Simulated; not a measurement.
# What PBE and CCSD(T) cost for CH2BF

CH2BF has 5 atoms, and is taken here as neutral and with spin multiplicity 1. A run at the CCSD(T)/def2-TZVPP level (121 basis functions) needed 6.5 s, on 2 threads of an Arm Neoverse V1. Every run below took under ten seconds.

Neighbour distances: C–F 1.35 Å, B–C 1.39 Å, C–H 1.09 Å, B–H 1.17 Å. Single points, run with an electronic-structure code. Settings: def2-TZVPP (121 functions). Each one ran with 2 threads of an Arm Neoverse V1.

| Method | Energy (hartree) | Correlation energy (hartree) | HOMO–LUMO gap (eV) | Wall time | Notes |
| --- | --- | --- | --- | --- | --- |
| PBE-D4 | −163.77401 | – | – | 0.80 s |  |
| r²SCAN-D4 | −163.87612 | – | – | 1.7 s |  |
| B3LYP-D4 | −163.97513 | – | – | 1.0 s |  |
| PBE0-D4 | −163.78039 | – | 4.23 | 1.0 s |  |
| ωB97M-V | −163.90694 | – | – | 3.3 s |  |
| CCSD(T) | −163.65370 | −0.53452 | – | 6.5 s | 3 frozen orbitals |

On like hardware and at like settings, ωB97M-V took about 1.9 times as long as r²SCAN-D4, and CCSD(T) about 3.8 times.

The CCSD(T) run was launched with `dft run in.yaml --threads 2 --pin off --events-out ev --progress --plain --max-ram 4352MiB`.

Times are wall-clock times, each measured once on a shared host, where other jobs can slow it. The times of the program are those of a development build of December 2026. Unless noted, its times include a search for a lower state from other starts. Results belong to these settings; their convergence is not shown here.
